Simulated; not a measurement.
How long does PBE0 take for CH3Cl2FMoO2?

CH3Cl2FMoO2 (SMILES C[O][Mo](=[O])([F])([Cl])[Cl]) has 10 atoms, and is taken here as neutral and with spin multiplicity 3, which need not be its ground state. A run at the PBE0/def2-SVPD level (201 basis functions) took 27 s, on 2 threads of an Arm Neoverse V2. Every run below took under a minute.

Neighbour distances include: Mo–Cl 2.27 to 2.74 Å, Mo–F 1.82 Å, Mo–O 1.67 to 1.71 Å, C–O 1.38 Å. Single points, computed with an electronic-structure code. Settings: unrestricted. Each run used 2 threads of an Arm Neoverse V2.

Method     Basis                     Energy (hartree)  Wall time  Notes
r²SCAN-D4  def2-SVP (138 functions)  −1278.20635       8.1 s      no search from other starts; core potential
HF         STO-3G (68 functions)     −5130.12305       17 s

No cost ratio is given, since the runs differ in settings. ⟨S²⟩ of the unrestricted determinant reaches 2.38, against 2.00 for a pure spin state.

Another geometry was used too. Neighbour distances include: Mo–Cl 2.31 Å, Mo–F 1.85 Å, Mo–O 1.64 to 1.83 Å, C–O 1.39 Å. Single point, computed with an electronic-structure code. Settings: def2-SVPD (201 functions); unrestricted; core potential. PBE0 took 27 s on 2 threads of an Arm Neoverse V2. Result: energy −1277.79802 hartree.

The PBE0/def2-SVPD run was launched with:
    dft run input.yaml --threads 2 --pin off --max-ram 6090MiB --events-out events.jsonl --progress --plain --runs-dir runs

Each time is the wall time of a single run on a shared host, where other jobs can slow it. The program was a development build of December 2026, and later builds may differ in speed. Unless noted, its times include a search for a lower state from other starts. The results hold for the settings shown, and need not be converged.
